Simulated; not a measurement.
# C3H7N at 11 levels of theory: results, times and hardware

C3H7N (SMILES CC=CN) has 11 atoms, and is taken here as neutral and with spin multiplicity 1. A run at the CCSD(T)/def2-TZVPP level (222 basis functions) finished in 1.9 min, on 2 threads of an Arm Neoverse V1.

Neighbour distances: C–N 1.39 Å, C–C 1.33 to 1.49 Å, N–H 1.01 Å, C–H 1.09 to 1.10 Å. Single points, run with an electronic-structure code. Hardware for each run: 2 threads of an Arm Neoverse V1.

| Method | Basis | Energy (hartree) | Correlation energy (hartree) | HOMO–LUMO gap (eV) | Dipole (D) | Wall time | Notes |
| --- | --- | --- | --- | --- | --- | --- | --- |
| LDA | def2-TZVPP (222 functions) | −171.76051 | – | 4.71 | – | 1.4 s |  |
| BLYP-D4 | def2-TZVPP (222 functions) | −173.26446 | – | 4.71 | – | 2.4 s |  |
| B97M-V | def2-TZVPP (222 functions) | −173.32462 | – | 5.30 | – | 10 s |  |
| r²SCAN-D4 | def2-TZVPP (222 functions) | −173.22620 | – | 5.24 | 1.35 | 5.5 s | also forces |
| HSE06-D4 | def2-TZVPP (222 functions) | −173.11501 | – | 6.10 | – | 3.2 s |  |
| PBE0-D4 | def2-TZVPP (222 functions) | −173.12563 | – | 6.88 | – | 2.9 s |  |
| r²SCAN0-D4 | def2-TZVPP (222 functions) | −173.20788 | – | 7.21 | – | 5.5 s |  |
| B2PLYP | def2-TZVPP (222 functions) | −173.17460 | – | – | – | 6.0 s | 4 frozen orbitals |
| MP2 | def2-QZVPP (438 functions) | −172.94825 | −0.76523 | – | – | 30 s | 4 frozen orbitals |
| RPA@PBE | def2-TZVPP (222 functions) | −173.32036 | −1.18421 | – | – | 6.0 s | 4 frozen orbitals |
| CCSD(T) | def2-TZVPP (222 functions) | −172.96005 | −0.78535 | – | – | 1.9 min | 4 frozen orbitals |

At the same numerical settings on the same kind of machine, B2PLYP/def2-TZVPP took about 4.3 times as long as LDA/def2-TZVPP, RPA@PBE/def2-TZVPP about 4.3 times and CCSD(T)/def2-TZVPP about 80 times. No ratio to LDA/def2-TZVPP is drawn for r²SCAN-D4/def2-TZVPP or MP2/def2-QZVPP, since the runs differ in settings.

The CCSD(T)/def2-TZVPP run was launched with `dft run in.yaml --threads 2 --pin off --events-out ev --progress --plain --max-ram 4352MiB`.

Each time is the wall time of a single run on a shared host, where other jobs can slow it. The program was a development build of December 2026, and later builds may differ in speed. Unless noted, its times include a search for a lower state from other starts. The results hold for the settings shown, and need not be converged.
